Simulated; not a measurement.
# Ag16Ga16S32 at 2 levels of theory: results, times and hardware

The system is a supercell of composition Ag16Ga16S32. A run at the r²SCAN level (64 atoms, 1×1×1 shifted k mesh) finished in 9.7 s, on one NVIDIA GB300 GPU and 8 threads of an Arm Neoverse V2. Every run below took under a minute.

Cell: 64 atoms, edges of 11.304, 11.304 and 10.496 Å, angles of 90°, 20.96 Å³ per atom. Single point with forces, populations and analysis of states, run with an electronic-structure code. Settings: plane waves to 500 eV with PAW; a 1×1×1 shifted k mesh; no spin polarisation; symmetry off. r²SCAN took 9.7 s on one NVIDIA GB300 GPU and 8 threads of an Arm Neoverse V2. Result: gap 1.34 eV, largest force 0.410 eV/Å.

Starting cell: 64 atoms, edges of 11.304, 11.304 and 10.496 Å, angles of 90°, 20.96 Å³ per atom. Its atoms' positions may differ from those above. Relaxation of the atoms, computed with an electronic-structure code. Further output: populations. Settings: plane waves to 420 eV with PAW; a 1×1×1 shifted k mesh; no spin polarisation; symmetry off. PBEsol took 10 s on one NVIDIA GB300 GPU and 8 threads of an Arm Neoverse V2. Result: gap 1.11 eV.

The r²SCAN run was launched with `dft run in.yaml --threads 8 --pin off --max-ram 118750MiB --runs-dir r --events-out ev --progress --plain --backend cuda --devices 0,`.

Each time is the wall time of a single run on a host shared with other jobs, which makes it rough. Other jobs may have used the GPU too. The times of the program are those of a development build of December 2026. Gaps lie between the cell's highest filled and lowest empty level on the k mesh. Results belong to these settings; their convergence is not shown here.
